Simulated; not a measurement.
# CH5InO2S: results and run times by method

CH5InO2S has 10 atoms, and is taken here with a charge of +1 and with spin multiplicity 2. A run at the LC-ωPBE/def2-TZVP level (210 basis functions) took 27 s, on 4 threads of an Arm Neoverse V1. Every run below took under a minute.

Neighbour distances include: In–S 2.35 Å, In–O 1.98 Å, C–O 1.40 Å, S–H 1.34 Å. Single point with forces, run with an electronic-structure code. Settings: def2-TZVP (210 functions); unrestricted; core potential. LC-ωPBE took 27 s on 4 threads of an Arm Neoverse V1. Result: energy −779.46819 hartree.

Another geometry was used too. Neighbour distances include: In–S 2.45 Å, In–O 1.96 to 2.26 Å, C–O 1.32 Å, S–H 1.20 Å. The geometry need not be a minimum. Single point, run with an electronic-structure code. Settings: STO-3G (56 functions); unrestricted; no search from other starts. PBE-QIDH (26 frozen orbitals) took 1.6 s on 4 threads of an Arm Neoverse V1. Result: energy −6266.15705 hartree.

The LC-ωPBE/def2-TZVP run was launched with `dft run in.yaml --threads 4 --pin off --events-out ev --progress --plain --max-ram 10444MiB`.

Times are wall-clock times, each measured once on a shared host, where other jobs can slow it. The program was a development build of December 2026, and later builds may differ in speed. Unless noted, its times include a search for a lower state from other starts. The results hold for the settings shown, and need not be converged.
